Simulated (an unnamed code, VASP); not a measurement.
# What PBE and HSE06 cost for FeSi2

The system is a crystal of composition FeSi2. A run at the HSE06 level (3 atoms, 6×6×3 k mesh) took 73 min in VASP, with 1 MPI rank on an AMD EPYC (Zen 5).

Cell: 3 atoms, space group P4/mmm, edges of 2.684, 2.684 and 5.128 Å, angles of 90°, 12.31 Å³ per atom. Single points with forces and stress, run with the unnamed code.

| Method | Basis | k mesh | Gap (eV) | Pressure (GPa) | Largest force (eV/Å) | Net moment (μB) | Notes |
| --- | --- | --- | --- | --- | --- | --- | --- |
| PBE | PAW, 420 eV | 16×16×8 | none | 3.6 | 0.480 | – | no spin polarisation |
| PBEsol | PAW, 420 eV | 26×26×14 | none | −1.6 | 0.259 | – | no spin polarisation; also fields on a grid |
| r²SCAN | PAW, 500 eV | 16×16×8 | none | −1.3 | 0.192 | – | no spin polarisation; also fields on a grid |
| PBEsol0 | PAW, 420 eV | 5×5×3 | none | −8.7 | 0.051 | 0.11 | spin-polarised |

No ratio to PBE is drawn for r²SCAN or PBEsol0, since the runs differ in hardware or settings.

The cell is the same as above. Single points with forces, stress and populations, computed with VASP 6.6.1. Settings: plane waves to 520 eV with PAW (Fe, Si); spin-polarised.

| Method | k mesh | Gap (eV) | Pressure (GPa) | Largest force (eV/Å) | Net moment (μB) | Wall time | Hardware |
| --- | --- | --- | --- | --- | --- | --- | --- |
| PBEsol | 6×6×3 | none | −1.1 | 0.296 | 0.00 | 28 s | 1 MPI rank, Intel Xeon Platinum 8375C (Ice Lake) |
| r²SCAN | 6×6×3 | none | −0.9 | 0.187 | 0.00 | 1.9 min | 1 MPI rank, Intel Xeon Platinum 8375C (Ice Lake) |
| HF | 5×5×3 | none | 0.9 | 0.089 | 0.11 | 21 min | 1 MPI rank, Intel Xeon |
| HSE06 | 6×6×3 | none | −4.7 | 0.107 | 0.13 | 73 min | 1 MPI rank, AMD EPYC (Zen 5) |

No ratio to PBEsol is drawn for r²SCAN or HSE06, because of different hardware or possibly different states. The times of r²SCAN, HF and HSE06 include a first step with PBE, which took 17 s, 10 s and 14 s.

The starting cell is the same as above. Relaxations of cell and atoms, run with VASP 6.6.1. Settings: plane waves to 600 eV with PAW (Fe, Si); a 14×14×8 k mesh; no spin polarisation. Hardware for each run: 1 MPI rank on an Intel Xeon 6975P-C (Granite Rapids).

| Method | Relaxed volume (Å³/atom) | Gap (eV) | Wall time |
| --- | --- | --- | --- |
| AM05 | 12.14 | none | 2.2 min |
| r²SCAN | 12.23 | none | 6.1 min |

No cost ratio is given, because of possibly different numbers of steps. The cell relaxes to 12.23 Å³ per atom with r²SCAN, against 12.14 with AM05. A busy host probably lengthened the run of AM05.

Each step of the HSE06 run was launched with `mpirun -np 1 vasp_std > vasp.out`.

Times are wall-clock times, each measured once on a host shared with other jobs, which makes it rough. The 5×5×3 mesh is coarse, and a denser one would cost more. Some runs may not have reached the lowest state. The results hold for the settings shown, and need not be converged.
